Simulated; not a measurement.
# How long does r²SCAN take for C2H10B2N2?

C2H10B2N2 (SMILES BNBN(C)C) has 16 atoms, and is taken here as neutral and with spin multiplicity 1. A run at the r²SCAN-D4/def2-SVP level (134 basis functions) finished in 1.6 s, on 4 threads of an Arm Neoverse V1. Every run below took under ten seconds.

Neighbour distances include: C–N 1.44 Å, B–N 1.39 to 1.45 Å, N–H 1.01 Å, C–H 1.09 to 1.10 Å. Single points, run with an electronic-structure code. Hardware for each run: 4 threads of an Arm Neoverse V1.
- r²SCAN-D4 (def2-SVP, 134 functions; no search from other starts): 1.6 s; energy −241.19079 hartree
- HF (STO-3G, 40 functions): 0.16 s; energy −236.98484 hartree

No ratio is drawn from the two times, since the runs differ in settings.

The r²SCAN-D4/def2-SVP run was launched with `dft run input.yaml --threads 4 --pin off --max-ram 7830MiB --events-out events.jsonl --progress --plain --runs-dir runs`.

Times are wall-clock times, each measured once on a host shared with other jobs, which makes it rough. The program was a development build of December 2026, and later builds may differ in speed. Unless noted, its times include a search for a lower state from other starts. Results belong to these settings; their convergence is not shown here.
